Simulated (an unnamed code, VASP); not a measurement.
# AgBr: results and run times by method

The system is a crystal of composition AgBr. A run at the HSE06 level (4 atoms, 6×6×4 k mesh) took 5.3 min in the unnamed code, on 2 threads of an Arm Neoverse N1.

Cell: 4 atoms, space group P6_3/mmc, edges of 4.709, 4.709 and 6.000 Å, angles of 90°, 90° and 120°, 28.81 Å³ per atom. Single points with forces, stress and bands on a path, run with the unnamed code. Settings: a 6×6×4 k mesh; no spin polarisation.

| Method | Basis | Gap (eV) | Pressure (GPa) | Wall time | Hardware |
| --- | --- | --- | --- | --- | --- |
| LDA | PAW, 420 eV | 0.85 | −4.0 | 5.2 s | 2 threads, Arm Neoverse N1 |
| PBE | PAW, 420 eV | 1.15 | 1.0 | 3.0 s | 2 threads, Arm Neoverse V1 |
| r²SCAN | PAW, 500 eV | 1.66 | 0.0 | 12 s | 2 threads, Arm Neoverse N1 |
| HSE06 | PAW, 420 eV | 2.50 | 0.8 | 5.3 min | 2 threads, Arm Neoverse N1 |
| PBE0 | PAW, 420 eV | 3.18 | 0.7 | 5.1 min | 2 threads, Arm Neoverse N1 |

On like hardware and at like settings, PBE0 took about 59 times as long as LDA. No ratio to LDA is drawn for r²SCAN, since the runs differ in settings. From PBE to HSE06 the gap goes from 1.15 to 2.50 eV.

The cell is the same as above. Single points with forces and stress, computed with VASP 6.6.1. Settings: a 6×6×2 k mesh; no spin polarisation. Each run used 1 MPI rank on an Intel Xeon.

| Method | Basis | Gap (eV) | Pressure (GPa) |
| --- | --- | --- | --- |
| PBE | PAW (Ag, Br), 500 eV | 1.16 | 1.0 |
| r²SCAN | PAW (Ag, Br), 550 eV | 1.62 | 0.0 |
| HSE06 | PAW (Ag, Br), 400 eV | 2.48 | 0.5 |

The starting cell is the same as above. Relaxation of cell and atoms, computed with the unnamed code. Settings: plane waves to 420 eV with PAW; a 6×6×4 k mesh; no spin polarisation. HSE06 took 12 min on 2 threads of an Arm Neoverse N1. Result: relaxed volume 29.62 Å³/atom, gap 2.52 eV.

Starting cell: 4 atoms, space group P6_3/mmc, edges of 4.714, 4.714 and 6.195 Å, angles of 90°, 90° and 120°, 29.81 Å³ per atom. Relaxations of cell and atoms, run with the unnamed code. Settings: a 6×6×4 k mesh; no spin polarisation. Each one ran with 2 threads of an Arm Neoverse N1.

| Method | Basis | Relaxed volume (Å³/atom) | Gap (eV) | Wall time |
| --- | --- | --- | --- | --- |
| LDA | PAW, 420 eV | 25.89 | 0.79 | 20 s |
| r²SCAN | PAW, 500 eV | 28.81 | 1.66 | 51 s |

No ratio is drawn from the two times, since the runs differ in settings.

The HSE06 (unnamed code, single point) run was launched with `dft run input.yaml --threads 2 --pin off --max-ram 2211MiB --backend cpu --events-out ev --progress --plain --runs-dir out`.

Times are wall-clock times, each measured once on a shared host, where other jobs can slow it. The unnamed code was a development build of December 2026, and later builds may differ in speed. Gaps are read on the k mesh, which can miss the band edges. The results hold for the settings shown, and need not be converged.
